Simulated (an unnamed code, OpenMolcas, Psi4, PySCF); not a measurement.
Timings for CrO3: PBE, CCSD(T) and more

CrO3 (SMILES [O]=[Cr](=[O])=[O]) has 4 atoms, and is taken here as neutral and with spin multiplicity 1. A run at the CCSD(T)/def2-SVP level (73 basis functions) took 22 s in the unnamed code, on 1 thread of an Arm Neoverse V1.

Neighbour distances: Cr–O 1.56 Å. Single points, computed with the unnamed code. Settings: def2-SVP (73 functions). Each run used 1 thread of an Arm Neoverse V1.

Method   Energy (hartree)  Correlation energy (hartree)  HOMO–LUMO gap (eV)  Wall time  Notes
PBE      −1269.42587       –                             1.52                5.1 s
SVWN5    −1266.07483       –                             1.46                3.9 s
r²SCAN   −1269.71440       –                             1.95                11 s
HF       −1267.20103       –                             12.03               4.2 s
B3LYP    −1269.81171       –                             3.46                6.6 s
HSE06    −1269.30677       –                             3.29                6.9 s
ωB97M-V  −1269.62984       –                             8.64                80 s
B2PLYP   −1269.45329       –                             –                   12 s       8 frozen orbitals
MP2      −1268.50985       −1.30881                      –                   6.6 s      8 frozen orbitals
RPA@PBE  −1268.70490       −1.58275                      –                   9.3 s      8 frozen orbitals
CCSD(T)  −1268.38851       −1.18747                      –                   22 s       8 frozen orbitals

At the same numerical settings on the same kind of machine, B2PLYP took about 2.3 times as long as PBE, MP2 about 1.3 times and RPA@PBE about 1.8 times. No ratio to PBE is drawn for CCSD(T), since the runs differ in settings. MP2 gives 110 % of the correlation energy of CCSD(T). The T1 diagnostic reaches 0.046, so coupled cluster is less dependable here than usual.

Neighbour distances: Cr–O 1.56 Å. Single points, run with PySCF 2.14.0.

Method       Basis                    Energy (hartree)  Correlation energy (hartree)  HOMO–LUMO gap (eV)  Dipole (D)  Hardware                   Notes
PBE          def2-SVP (73 functions)  −1269.42600       –                             1.54                3.35        1 thread, Arm Neoverse N1
r²SCAN       def2-SVP (73 functions)  −1269.71443       –                             1.99                3.50        1 thread, Arm Neoverse N1
PBE0         def2-SVP (73 functions)  −1269.32245       –                             4.06                3.52        1 thread, Arm Neoverse N1
B2PLYP       def2-SVP (73 functions)  −1269.45258       –                             –                   –           1 thread, Arm Neoverse N1  8 frozen orbitals
G₀W₀@r2SCAN  pcseg-1 (73 functions)   –                 –                             7.99                –           1 thread, Arm Neoverse V1
CCSD(T)      def2-SVP (73 functions)  −1268.38680       −1.18766                      –                   –           1 thread, Arm Neoverse N1  8 frozen orbitals

The GW gap is that between quasiparticle levels.

Neighbour distances: Cr–O 1.56 Å. Single points, computed with Psi4 1.11. Settings: def2-SVP (73 functions).

Method      Energy (hartree)  Correlation energy (hartree)  HOMO–LUMO gap (eV)  Dipole (D)  Hardware                                                Notes
PBE         −1269.42587       –                             1.52                2.67        1 thread, Intel Xeon at 2.5 GHz (Skylake/Cascade Lake)  also forces
M06-L       −1269.77488       –                             2.15                2.88        1 thread, Intel Xeon at 2.5 GHz (Skylake/Cascade Lake)  also forces
B3LYP       −1269.81171       –                             3.46                2.76        1 thread, Intel Xeon at 2.5 GHz (Skylake/Cascade Lake)  also forces
DSD-PBEP86  −1268.93971       –                             –                   –           1 thread, Intel Xeon at 2.7 GHz                         8 frozen orbitals; density fitting for correlation
MP2         −1268.50985       −1.30882                      –                   –           1 thread, Intel Xeon at 2.5 GHz (Skylake/Cascade Lake)  8 frozen orbitals
MP3         −1268.10360       −0.90257                      –                   –           1 thread, Intel Xeon at 2.7 GHz                         8 frozen orbitals
CCSD(T)     −1268.38851       −1.18747                      –                   –           1 thread, Intel Xeon at 2.5 GHz (Skylake/Cascade Lake)  8 frozen orbitals

MP2 gives 110 % of the correlation energy of CCSD(T). The T1 diagnostic reaches 0.046, so coupled cluster is less dependable here than usual.

The geometry is the same as just above. Single points, computed with OpenMolcas 26.06. Settings: def2-SVP (73 functions). Hardware for each run: 1 thread of an Arm Neoverse V1.

Method   Energy (hartree)  Correlation energy (hartree)  HOMO–LUMO gap (eV)  Dipole (D)  Notes
PBE      −1269.42586       –                             1.52                2.67        also forces
r²SCAN   −1269.71461       –                             1.95                2.79        also forces
HF       −1267.20103       –                             12.03               3.14        also forces
B3LYP    −1269.81171       –                             3.46                2.76        also forces
B2PLYP   −1269.45329       –                             –                   –           8 frozen orbitals
MP2      −1268.50985       −1.30881                      –                   –           8 frozen orbitals
CCSD(T)  −1268.38851       −1.18747                      –                   –           8 frozen orbitals

MP2 gives 110 % of the correlation energy of CCSD(T).

The CCSD(T)/def2-SVP (unnamed code) run was launched with:
    dft run run.yaml --threads 1 --pin off --max-ram 3480MiB --events-out events.jsonl --progress --plain --runs-dir runs

Times are wall-clock times, each measured once on a host shared with other jobs, which makes it rough. The unnamed code was a development build of December 2026, and later builds may differ in speed. Unless noted, its times include a search for a lower state from other starts. The results hold for the settings shown, and need not be converged.
